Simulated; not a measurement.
# The cost of calculations on CH5FGeOSi

CH5FGeOSi (SMILES [OH][Ge]1([F])[CH2][SiH2]1) has 10 atoms, and is taken here as neutral and with spin multiplicity 1. A run at the CCSD(T)/def2-TZVPP level (253 basis functions) finished in 4.4 min, on 4 threads of an Arm Neoverse V1.

Neighbour distances include: Ge–Si 2.30 Å, Ge–F 1.74 Å, Ge–O 1.76 Å, Ge–C 1.96 Å. Single points, run with an electronic-structure code. Each run used 4 threads of an Arm Neoverse V1.

| Method | Basis | Energy (hartree) | Correlation energy (hartree) | HOMO–LUMO gap (eV) | Dipole (D) | Wall time | Notes |
| --- | --- | --- | --- | --- | --- | --- | --- |
| PBE-D4 | def2-TZVPP (253 functions) | −2582.12160 | – | 3.68 | 1.95 | 2.9 s | also forces |
| r²SCAN-D4 | def2-TZVPP (253 functions) | −2582.67338 | – | 4.16 | 2.06 | 6.0 s | also forces |
| PBE0-D4 | def2-TZVPP (253 functions) | −2582.20497 | – | 5.64 | – | 4.1 s |  |
| ωB97M-V | def2-TZVPP (253 functions) | −2582.59861 | – | 9.48 | 2.25 | 15 s | also forces |
| ωB97X-V | def2-TZVPP (253 functions) | −2582.49834 | – | 9.89 | – | 10 s |  |
| B2PLYP | def2-TZVPP (253 functions) | −2582.17889 | – | – | – | 7.0 s | 17 frozen orbitals |
| MP2 | def2-QZVPP (480 functions) | −2580.92354 | −1.35971 | – | – | 28 s | 17 frozen orbitals |
| CCSD(T) | def2-TZVPP (253 functions) | −2580.59951 | −1.09688 | – | – | 4.4 min | 17 frozen orbitals |

With matching settings and hardware, r²SCAN-D4/def2-TZVPP took about 2.1 times as long as PBE-D4/def2-TZVPP, and ωB97M-V/def2-TZVPP about 5.0 times. No ratio to PBE-D4/def2-TZVPP is drawn for the other higher levels, since the runs differ in settings.

The CCSD(T)/def2-TZVPP run was launched with `dft run in.yaml --threads 4 --pin off --events-out ev --progress --plain --max-ram 10444MiB`.

Times are wall-clock times, each measured once on a host shared with other jobs, which makes it rough. The program was a development build of December 2026, and later builds may differ in speed. Unless noted, its times include a search for a lower state from other starts. The results hold for the settings shown, and need not be converged.
